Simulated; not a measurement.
# Timings for C3H7BFN: PBE, CCSD(T) and more

C3H7BFN (SMILES BC(F)CN=C) has 13 atoms, and is taken here as neutral and with spin multiplicity 1. A run at the CCSD(T)/def2-TZVPP level (284 basis functions) finished in 6.4 min, on 4 threads of an Arm Neoverse V1.

Neighbour distances include: C–F 1.39 Å, C–N 1.26 to 1.44 Å, C–C 1.52 Å, B–C 1.55 Å. Single points, computed with an electronic-structure code. Hardware for each run: 4 threads of an Arm Neoverse V1.

| Method | Basis | Energy (hartree) | Correlation energy (hartree) | HOMO–LUMO gap (eV) | Dipole (D) | Wall time | Notes |
| --- | --- | --- | --- | --- | --- | --- | --- |
| PBE-D4 | def2-TZVPP (284 functions) | −297.66704 | – | 3.25 | 2.79 | 3.2 s | also forces |
| r²SCAN-D4 | def2-TZVPP (284 functions) | −297.86211 | – | 3.96 | 2.93 | 6.5 s | also forces |
| B3LYP-D4 | def2-TZVPP (284 functions) | −298.05327 | – | 5.29 | 3.04 | 6.0 s | also forces |
| PBE0-D4 | def2-TZVPP (284 functions) | −297.68998 | – | 5.77 | – | 3.5 s |  |
| ωB97X-V | def2-TZVPP (284 functions) | −297.93730 | – | 10.44 | – | 9.5 s |  |
| B2PLYP | def2-TZVPP (284 functions) | −297.79388 | – | – | – | 7.5 s | 6 frozen orbitals |
| MP2 | def2-QZVPP (552 functions) | −297.44189 | −1.12005 | – | – | 36 s | 6 frozen orbitals |
| CCSD(T) | def2-TZVPP (284 functions) | −297.44017 | −1.13172 | – | – | 6.4 min | 6 frozen orbitals |

With matching settings and hardware, r²SCAN-D4/def2-TZVPP took about 2.0 times as long as PBE-D4/def2-TZVPP, and B3LYP-D4/def2-TZVPP about 1.9 times. No ratio to PBE-D4/def2-TZVPP is drawn for the other higher levels, since the runs differ in settings.

The CCSD(T)/def2-TZVPP run was launched with `dft run in.yaml --threads 4 --pin off --events-out ev --progress --plain --max-ram 10444MiB`.

Times are wall-clock times, each measured once on a host shared with other jobs, which makes it rough. The program was a development build of December 2026, and later builds may differ in speed. Unless noted, its times include a search for a lower state from other starts. Results belong to these settings; their convergence is not shown here.
